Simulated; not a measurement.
# The cost of calculations on C8H17CuOS

C8H17CuOS has 28 atoms, and is taken here with a charge of −1 and with spin multiplicity 2. A run at the PBE0-D4/def2-TZVP level (463 basis functions) finished in 5.5 s, on one NVIDIA H100 GPU and 2 threads of an AMD EPYC 7R13 (Zen 3). Every run below took under ten seconds.

Neighbour distances include: Cu–S 2.16 Å, Cu–O 1.80 Å, C–S 1.86 to 1.88 Å, C–O 1.40 Å. Single points, run with an electronic-structure code. Settings: def2-TZVP (463 functions); unrestricted; no search from other starts; density fitting. Each run used one NVIDIA H100 GPU and 2 threads of an AMD EPYC 7R13 (Zen 3).
- BLYP-D4 (started from an earlier run): 4.4 s; energy −2429.15548 hartree
- PBE-D4 (started from an earlier run): 5.5 s; energy −2428.30176 hartree
- PBE0-D4: 5.5 s; energy −2428.36581 hartree

No ratio to PBE-D4 is drawn for PBE0-D4, since the runs differ in settings. The highest filled level lies above zero in at least one run, where the extra charge is then held only by the finite basis.

The PBE0-D4 run was launched with `dft run in.yaml --threads 2 --pin off --events-out ev --progress --plain --max-ram 22528MiB --backend cuda --devices 0, --max-vram 18GiB`.

Each time is the wall time of a single run on a shared host, where other jobs can slow it. Other jobs may have used the GPU too. The program was a development build of December 2026, and later builds may differ in speed. The results hold for the settings shown, and need not be converged.
